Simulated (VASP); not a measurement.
# Timings for Ba2MoCrO6: LDA and r²SCAN

The system is a crystal of composition Ba2MoCrO6. A run at the r²SCAN level (10 atoms, 7×7×7 k mesh) needed 17 min in VASP, with 1 MPI rank on an AMD EPYC 7R13 (Zen 3).

Cell: 10 atoms, space group Fm-3m, edges of 5.675 Å, angles of 60°, 12.92 Å³ per atom. Single point with forces and stress, run with VASP 6.6.1. Settings: plane waves to 600 eV with PAW (Ba_sv, Cr_pv, Mo_sv, O); a 7×7×7 k mesh; no spin polarisation. LDA took 3.2 min with 1 MPI rank on an AMD EPYC 9R14 (Zen 4). Result: no gap, pressure 2.0 GPa, largest force 4.385 eV/Å.

The forces show that the atoms are well away from equilibrium.

Another cell: 10 atoms, space group Fm-3m, edges of 5.795 Å, angles of 60°, 13.76 Å³ per atom. Single point with forces and stress, run with VASP 6.6.1. Settings: plane waves to 660 eV with PAW (Ba_sv, Cr_pv, Mo_sv, O); a 7×7×7 k mesh; no spin polarisation. r²SCAN took 17 min with 1 MPI rank on an AMD EPYC 7R13 (Zen 3). Result: no gap, pressure −11.3 GPa, largest force 0.465 eV/Å.

The time of r²SCAN includes a first step with PBE, which took 4.6 min. A busy host probably lengthened the run of r²SCAN.

Each step of the r²SCAN run was launched with `mpirun -np 1 vasp_std > vasp.out`.

Each time is the wall time of a single run on a host shared with other jobs, which makes it rough. Results belong to these settings; their convergence is not shown here.
